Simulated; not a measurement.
# Al41B7N48: results and run times by method

The system is a periodic cell of composition Al41B7N48. A run at the HSE06 level (96 atoms, 1×1×1 shifted k mesh) finished in 39 s, on one NVIDIA H100 GPU and 2 threads of an AMD EPYC 7R13 (Zen 3). Every run below took under a minute.

Cell: 96 atoms, space group P1, edges of 8.846, 10.215 and 9.749 Å, angles of 90°, 9.18 Å³ per atom. Single points with forces, populations and analysis of states, run with an electronic-structure code. Settings: plane waves to 420 eV with PAW; a 1×1×1 shifted k mesh; no spin polarisation; symmetry off. Each run used one NVIDIA H100 GPU and 2 threads of an AMD EPYC 7R13 (Zen 3).
- PBEsol (also stress): 10 s; gap 3.11 eV, largest force 15.308 eV/Å
- HSE06: 39 s; gap 4.48 eV, largest force 15.657 eV/Å

No ratio is drawn from the two times, since the runs differ in settings. The gap is 1.37 eV wider with HSE06 than with PBEsol. The forces show that the atoms are well away from equilibrium.

The HSE06 run was launched with `dft run in.yaml --threads 2 --pin off --max-ram 30400MiB --runs-dir r --events-out ev --progress --plain --backend cuda --devices 0, --max-vram 18GiB`.

Times are wall-clock times, each measured once on a shared host, where other jobs can slow it. Other jobs may have used the GPU too. The times of the program are those of a development build of December 2026. Gaps are read on the k mesh, which can miss the band edges. The 1×1×1 mesh is coarse, and a denser one would cost more. The results hold for the settings shown, and need not be converged.
